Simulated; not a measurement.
# Timings for BSiNH6Se: HF and r²SCAN

BSiNH6Se (SMILES BN[SiH2][SeH]) has 10 atoms, and is taken here as neutral and with spin multiplicity 1. A run at the r²SCAN-D4/def2-SVP level (108 basis functions) needed 1.4 s, on 2 threads of an Intel Xeon at 2.7 GHz. Every run below took under ten seconds.

Neighbour distances include: Si–Se 2.27 Å, Si–N 1.75 Å, B–N 1.39 Å, Se–H 1.43 Å. Single points, run with an electronic-structure code. Hardware for each run: 2 threads of an Intel Xeon at 2.7 GHz.
- r²SCAN-D4 (def2-SVP, 108 functions; no search from other starts): 1.4 s; energy −2773.79312 hartree
- HF (STO-3G, 43 functions): 0.28 s; energy −2740.85410 hartree

No ratio is drawn from the two times, since the runs differ in settings.

The r²SCAN-D4/def2-SVP run was launched with `dft run input.yaml --threads 2 --pin off --max-ram 4350MiB --events-out events.jsonl --progress --plain --runs-dir runs`.

Times are wall-clock times, each measured once on a shared host, where other jobs can slow it. The program was a development build of December 2026, and later builds may differ in speed. Unless noted, its times include a search for a lower state from other starts. Results belong to these settings; their convergence is not shown here.
